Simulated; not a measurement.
# What PBE and BHLYP cost for GeH2Cl2

GeH2Cl2 has 5 atoms, and is taken here as neutral and with spin multiplicity 1. A geometry optimisation at the BHLYP/def2-SVP level (78 basis functions) needed 52 s, on 1 thread of an Arm Neoverse V1. Every run below took under a minute.

Neighbour distances at the start: Ge–Cl 2.19 Å, Ge–H 1.58 Å, Cl–H 1.33 Å. No bond of normal length joins GeHCl and HCl, which come within 2.75 Å. Geometry optimisation, computed with an electronic-structure code. Settings: def2-SVP (78 functions). BHLYP took 52 s on 1 thread of an Arm Neoverse V1. Result: energy −2998.04831 hartree, dipole 3.01 D.

Neighbour distances at the start: Ge–Cl 2.21 Å, Ge–H 1.61 Å, Cl–H 1.34 Å. No bond of normal length joins GeHCl and HCl, which come within 2.75 Å. Geometry optimisation, computed with an electronic-structure code. Settings: def2-mTZVP (86 functions). PBE took 18 s on 2 threads of an Arm Neoverse V1. Result: energy −2997.94217 hartree, dipole 3.47 D.

The BHLYP/def2-SVP run was launched with `dft run input.yaml --threads 1 --pin off --max-ram 2048MiB --backend cpu --events-out ev --progress --plain --runs-dir out`.

Times are wall-clock times, each measured once on a host shared with other jobs, which makes it rough. The times of the program are those of a development build of December 2026. Unless noted, its times include a search for a lower state from other starts. Results belong to these settings; their convergence is not shown here.
